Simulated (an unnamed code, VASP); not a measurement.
# What r²SCAN cost for OF2

The system is a crystal of composition OF2. A relaxation of cell and atoms at the r²SCAN+rVV10 level (6 atoms, 12×12×2 k mesh) finished in 3.8 min in the unnamed code, on 2 threads of an AMD EPYC 7R43 (Zen 3).

Starting cell: 6 atoms, space group P-3m1, edges of 2.630, 2.630 and 15.983 Å, angles of 90°, 90° and 120°, 15.96 Å³ per atom. Relaxation of cell and atoms, computed with the unnamed code. Further output: fields on a grid. Settings: plane waves to 500 eV with PAW; a 12×12×2 k mesh; no spin polarisation. r²SCAN+rVV10 took 3.8 min on 2 threads of an AMD EPYC 7R43 (Zen 3). Result: relaxed volume 9.12 Å³/atom, no gap.

The cell is the same as at the start above. Single point with forces and stress, run with VASP 6.6.1. Settings: plane waves to 520 eV with PAW (F, O); a 9×9×2 k mesh; no spin polarisation; PBEsol with 1 MPI rank on an Intel Xeon Platinum 8488C (Sapphire Rapids). Result: no gap, largest force 0.008 eV/Å.

The r²SCAN+rVV10 run was launched with `dft run input.yaml --threads 2 --pin off --max-ram 2211MiB --backend cpu --events-out ev --progress --plain --runs-dir out`.

Times are wall-clock times, each measured once on a shared host, where other jobs can slow it. The unnamed code was a development build of December 2026, and later builds may differ in speed. The results hold for the settings shown, and need not be converged.
